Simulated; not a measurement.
# TiCrN2 at 2 levels of theory: results, times and hardware

The system is a crystal of composition TiCrN2. A run at the r²SCAN level (4 atoms, 16×16×12 k mesh) took 59 s, on 4 threads of an Arm Neoverse V2. Every run below took under five minutes.

Cell: 4 atoms, space group P4/mmm, edges of 2.975, 2.975 and 4.179 Å, angles of 90°, 9.25 Å³ per atom. Single points with forces, stress and populations, run with an electronic-structure code. Settings: spin-polarised. Each run used 4 threads of an Arm Neoverse V2.
- PBE (plane waves to 420 eV with PAW; 6×6×4 mesh): 1.8 s; no gap, pressure −0.2 GPa, net moment 2.44 μB
- r²SCAN (plane waves to 500 eV with PAW; 16×16×12 mesh; also bands on a path, DOS, Bader charges and fields on a grid): 59 s; no gap, pressure −0.7 GPa, net moment 2.56 μB

No cost ratio is given, since the runs differ in settings.

The r²SCAN run was launched with `dft run input.yaml --threads 4 --pin off --max-ram 8192MiB --backend cpu --events-out ev --progress --plain --runs-dir out`.

Times are wall-clock times, each measured once on a shared host, where other jobs can slow it. The times of the program are those of a development build of December 2026. With spin, its times can include a search for a lower state. Some runs may not have reached the lowest state. The results hold for the settings shown, and need not be converged.
